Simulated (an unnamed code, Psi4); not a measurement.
# What MP3 cost for CH3BeCl

CH3BeCl (SMILES [CH3][Be][Cl]) has 6 atoms, and is taken here as neutral and with spin multiplicity 3, which need not be its ground state. A run at the MP3/def2-TZVP level (105 basis functions) needed 38 s in Psi4, on 1 thread of an Intel Xeon 6975P-C (Granite Rapids).

Neighbour distances: Be–Cl 1.76 Å, Be–C 1.73 Å, C–H 1.09 Å. Single points, computed with Psi4 1.11. Settings: def2-TZVP (105 functions); unrestricted.

| Method | Energy (hartree) | Correlation energy (hartree) | Dipole (D) | Wall time | Hardware | Notes |
| --- | --- | --- | --- | --- | --- | --- |
| HF | −513.56813 | – | 2.56 | 11 s | 1 thread, Intel Xeon Platinum 8488C (Sapphire Rapids) |  |
| TPSSh | −514.73306 | – | 3.37 | 4.2 min | 1 thread, Intel Xeon 6975P-C (Granite Rapids) | also forces |
| DSD-PBEP86 | −514.22929 | – | – | 1.9 min | 1 thread, Intel Xeon 6975P-C (Granite Rapids) | 6 frozen orbitals; density fitting for correlation |
| MP2 | −513.96659 | −0.39846 | – | 15 s | 1 thread, Intel Xeon Platinum 8488C (Sapphire Rapids) | 6 frozen orbitals |
| MP3 | −514.00925 | −0.44112 | – | 38 s | 1 thread, Intel Xeon 6975P-C (Granite Rapids) | 6 frozen orbitals |

No ratio to HF is drawn for the higher levels, since the runs differ in hardware or settings.

Another geometry was used too. Neighbour distances: Be–Cl 1.81 Å, Be–C 1.67 Å, C–H 1.09 Å. Single points, computed with the unnamed code. Settings: def2-TZVP (105 functions); unrestricted; no search from other starts. Each one ran with 4 threads of an Arm Neoverse V2.

| Method | Energy (hartree) | Notes |
| --- | --- | --- |
| PBE-D4 | −514.43941 | started from an earlier run |
| r²SCAN-D4 | −514.64749 | started from an earlier run |
| PBE0-D4 | −514.47844 |  |

No ratio to PBE-D4 is drawn for r²SCAN-D4 or PBE0-D4, because of different settings or a start from an earlier run.

The MP3 run was launched with `psi4 --qcschema job.json -n 1 --memory 1600MB`.

Each time is the wall time of a single run on a host shared with other jobs, which makes it rough. The unnamed code was a development build of December 2026. Results belong to these settings; their convergence is not shown here.
